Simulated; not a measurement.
# How long does HSE06 take for MnGe64?

The system is a supercell of composition MnGe64 with a charge of +2 per cell. A run at the HSE06 level (65 atoms, 1×1×1 shifted k mesh) took 2.4 min, on one NVIDIA GB300 GPU and 8 threads of an Arm Neoverse V2. Every run below took under five minutes.

Cell: 65 atoms, edges of 11.351 Å, angles of 90°, 22.50 Å³ per atom. Single point with forces, populations and analysis of states, run with an electronic-structure code. Settings: plane waves to 420 eV with PAW; a 1×1×1 shifted k mesh; spin-polarised; symmetry off. HSE06 took 2.4 min on one NVIDIA GB300 GPU and 8 threads of an Arm Neoverse V2. Result: largest force 0.462 eV/Å.

At one k point in this cell, the results of HSE06 may be off.

Starting cell: 65 atoms, edges of 11.351 Å, angles of 90°, 22.50 Å³ per atom. Its atoms' positions may differ from those above. Relaxation of the atoms, run with an electronic-structure code. Further output: populations. Settings: plane waves to 420 eV with PAW; a 1×1×1 shifted k mesh; spin-polarised; symmetry off. PBEsol took 15 s on one NVIDIA GB300 GPU and 8 threads of an Arm Neoverse V2. Result: gap 0.32 eV, net moment 5.00 μB.

The HSE06 run was launched with `dft run in.yaml --threads 8 --pin off --max-ram 118750MiB --runs-dir r --events-out ev --progress --plain --backend cuda --devices 0,`.

Each time is the wall time of a single run on a shared host, where other jobs can slow it. Other jobs may have used the GPU too. The times of the program are those of a development build of December 2026. With spin, its times can include a search for a lower state. Gaps lie between the cell's highest filled and lowest empty level on the k mesh. The results hold for the settings shown, and need not be converged.
